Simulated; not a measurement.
The cost of calculations on C4H7FSeSi

C4H7FSeSi (SMILES FCC1C=C[Se][SiH2]1) has 14 atoms, and is taken here as neutral and with spin multiplicity 1. A run at the CCSD(T)/def2-SVP level (155 basis functions) needed 49 s, on 4 threads of an Arm Neoverse V1.

Neighbour distances include: Si–Se 2.31 Å, C–Se 1.93 Å, Si–C 1.92 Å, C–F 1.39 Å. Single points, run with an electronic-structure code. Hardware for each run: 4 threads of an Arm Neoverse V1.

Method   Basis                       Energy (hartree)  Correlation energy (hartree)  Wall time  Notes
MP2      def2-TZVPP (343 functions)  −2945.16631       −1.29337                      16 s       19 frozen orbitals
CCSD(T)  def2-SVP (155 functions)    −2944.31739       −1.14121                      49 s       19 frozen orbitals

No ratio is drawn from the two times, since the runs differ in settings.

Another geometry was used too. Neighbour distances include: Si–Se 2.27 Å, C–Se 1.91 Å, Si–C 1.92 Å, C–F 1.37 Å. Single point, run with an electronic-structure code. Settings: def2-SVP (155 functions); no search from other starts. r²SCAN-D4 took 2.4 s on 4 threads of an Arm Neoverse V1. Result: energy −2946.78114 hartree.

The CCSD(T)/def2-SVP run was launched with:
    dft run input.yaml --threads 4 --pin off --max-ram 7830MiB --events-out events.jsonl --progress --plain --runs-dir runs

Times are wall-clock times, each measured once on a shared host, where other jobs can slow it. The program was a development build of December 2026, and later builds may differ in speed. Unless noted, its times include a search for a lower state from other starts. Results belong to these settings; their convergence is not shown here.
